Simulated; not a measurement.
# How long does CCSD(T) take for C2H4SSi?

C2H4SSi has 8 atoms, and is taken here as neutral and with spin multiplicity 1. A run at the CCSD(T)/def2-TZVPP level (202 basis functions) needed 47 s, on 2 threads of an Arm Neoverse V2.

Neighbour distances include: Si–S 2.11 Å, C–S 1.70 Å, Si–C 1.86 to 1.89 Å, Si–H 1.48 Å. Single points, run with an electronic-structure code. Settings: def2-TZVPP (202 functions). Each run used 2 threads of an Arm Neoverse V2.

| Method | Energy (hartree) | Correlation energy (hartree) | HOMO–LUMO gap (eV) | Wall time | Notes |
| --- | --- | --- | --- | --- | --- |
| PBE-D4 | −765.84599 | – | – | 2.0 s |  |
| r²SCAN-D4 | −766.16376 | – | – | 4.1 s |  |
| B3LYP-D4 | −766.31227 | – | – | 2.5 s |  |
| PBE0-D4 | −765.90969 | – | 3.59 | 2.6 s |  |
| ωB97M-V | −766.18368 | – | – | 9.0 s |  |
| CCSD(T) | −765.16845 | −0.68392 | – | 47 s | 12 frozen orbitals |

With matching settings and hardware, r²SCAN-D4 took about 2.0 times as long as PBE-D4, ωB97M-V about 4.5 times and CCSD(T) about 24 times.

The CCSD(T) run was launched with `dft run in.yaml --threads 2 --pin off --events-out ev --progress --plain --max-ram 4352MiB`.

Times are wall-clock times, each measured once on a host shared with other jobs, which makes it rough. The program was a development build of December 2026, and later builds may differ in speed. Unless noted, its times include a search for a lower state from other starts. Results belong to these settings; their convergence is not shown here.
